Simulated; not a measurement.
# Timings for CH6ClGaSi: BLYP, CCSD(T) and more

CH6ClGaSi (SMILES [CH3][Ga]([SiH3])[Cl]) has 10 atoms, and is taken here as neutral and with spin multiplicity 1. A run at the CCSD(T)/def2-TZVPP level (247 basis functions) needed 75 s, on 4 threads of an Intel Xeon Platinum 8581C (Emerald Rapids). Every run below took under five minutes.

Neighbour distances include: Ga–Cl 2.17 Å, Ga–Si 2.41 Å, Ga–C 1.96 Å, Si–H 1.49 Å. Single points, computed with an electronic-structure code. Hardware for each run: 4 threads of an Intel Xeon Platinum 8581C (Emerald Rapids).

| Method | Basis | Energy (hartree) | Correlation energy (hartree) | HOMO–LUMO gap (eV) | Dipole (D) | Wall time | Notes |
| --- | --- | --- | --- | --- | --- | --- | --- |
| BLYP-D4 | def2-TZVPP (247 functions) | −2716.40994 | – | 3.89 | – | 1.6 s |  |
| revPBE-D4 | def2-TZVPP (247 functions) | −2716.08430 | – | 4.01 | – | 1.6 s |  |
| B97M-V | def2-TZVPP (247 functions) | −2715.80154 | – | 4.33 | – | 6.0 s |  |
| r²SCAN-D4 | def2-TZVPP (247 functions) | −2716.27035 | – | 4.38 | 2.42 | 3.0 s | also forces |
| CAM-B3LYP-D4 | def2-TZVPP (247 functions) | −2716.48089 | – | 8.04 | – | 3.2 s |  |
| HSE06-D4 | def2-TZVPP (247 functions) | −2715.77225 | – | 5.09 | – | 3.3 s |  |
| PBE0-D4 | def2-TZVPP (247 functions) | −2715.79046 | – | 5.85 | – | 2.9 s |  |
| B2PLYP | def2-TZVPP (247 functions) | −2715.70336 | – | – | – | 4.0 s | 20 frozen orbitals |
| MP2 | def2-QZVPP (466 functions) | −2714.21905 | −1.00837 | – | – | 18 s | 20 frozen orbitals |
| RPA@PBE | def2-TZVPP (247 functions) | −2714.30617 | −1.22652 | – | – | 3.1 s | 20 frozen orbitals |
| CCSD(T) | def2-TZVPP (247 functions) | −2713.94794 | −0.80075 | – | – | 75 s | 20 frozen orbitals |

On like hardware and at like settings, B2PLYP/def2-TZVPP took about 2.6 times as long as BLYP-D4/def2-TZVPP, RPA@PBE/def2-TZVPP about 2.0 times and CCSD(T)/def2-TZVPP about 48 times. No ratio to BLYP-D4/def2-TZVPP is drawn for r²SCAN-D4/def2-TZVPP or MP2/def2-QZVPP, since the runs differ in settings.

The CCSD(T)/def2-TZVPP run was launched with `dft run in.yaml --threads 4 --pin off --events-out ev --progress --plain --max-ram 10444MiB`.

Each time is the wall time of a single run on a shared host, where other jobs can slow it. The times of the program are those of a development build of December 2026. Unless noted, its times include a search for a lower state from other starts. The results hold for the settings shown, and need not be converged.
